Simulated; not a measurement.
# Ca33O31 at 2 levels of theory: results, times and hardware

The system is a supercell of composition Ca33O31 with a charge of +1 per cell. A run at the HSE06 level (64 atoms, 1×1×1 shifted k mesh) needed 26 s, on one NVIDIA GB200 GPU and 8 threads of an Arm Neoverse V2. Every run below took under a minute.

Cell: 64 atoms, edges of 9.535 Å, angles of 90°, 13.55 Å³ per atom. Single point with forces, populations and analysis of states, run with an electronic-structure code. Settings: plane waves to 420 eV with PAW; a 1×1×1 shifted k mesh; spin-polarised; symmetry off. HSE06 took 26 s on one NVIDIA GB200 GPU and 8 threads of an Arm Neoverse V2. Result: gap 0.76 eV, largest force 0.453 eV/Å, net moment 1.00 μB.

Starting cell: 64 atoms, edges of 9.535 Å, angles of 90°, 13.55 Å³ per atom. Its atoms' positions may differ from those above. Relaxation of the atoms, run with an electronic-structure code. Further output: populations. Settings: plane waves to 420 eV with PAW; a 1×1×1 shifted k mesh; spin-polarised; symmetry off. PBEsol took 20 s on one NVIDIA GB200 GPU and 8 threads of an Arm Neoverse V2. Result: gap 0.22 eV, net moment 1.00 μB.

The HSE06 run was launched with `dft run in.yaml --threads 8 --pin off --max-ram 118750MiB --runs-dir r --events-out ev --progress --plain --backend cuda --devices 0, --max-vram 170GiB`.

Times are wall-clock times, each measured once on a host shared with other jobs, which makes it rough. Other jobs may have used the GPU too. The times of the program are those of a development build of December 2026. With spin, its times can include a search for a lower state. Gaps lie between the cell's highest filled and lowest empty level on the k mesh. Some runs may not have reached the lowest state. Results belong to these settings; their convergence is not shown here.
